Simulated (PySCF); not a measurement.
# Timings for C6H10O3S: WP04 and B3LYP

C6H10O3S (SMILES COC1(OC(C)=O)CCS1) has 20 atoms, and is taken here as neutral and with spin multiplicity 1. A run at the B3LYP/def2-SVP level (194 basis functions) took 17 s in PySCF, on 1 thread of an Intel Xeon 6975P-C (Granite Rapids). Every run below took under a minute.

Neighbour distances: C–S 1.84 to 1.85 Å, C–O 1.20 to 1.42 Å, C–C 1.50 to 1.53 Å, C–H 1.09 Å. NMR calculation, computed with PySCF 2.14.0 (with in-house routines). Settings: 6-31G* (164 functions); density fitting. WP04 took 30 s on 1 thread of an Intel Xeon 6975P-C (Granite Rapids). Result: mean C shielding 117.7 ppm, mean H shielding 29.94 ppm, HOMO–LUMO gap 5.40 eV.

The geometry is the same as above. Single point, computed with PySCF 2.14.0 (with in-house routines). Settings: def2-SVP (194 functions); density fitting. B3LYP took 17 s on 1 thread of an Intel Xeon 6975P-C (Granite Rapids). Result: energy −858.04997 hartree, HOMO–LUMO gap 6.12 eV, dipole 2.08 D.

Each time is the wall time of a single run on a host shared with other jobs, which makes it rough. The results hold for the settings shown, and need not be converged.
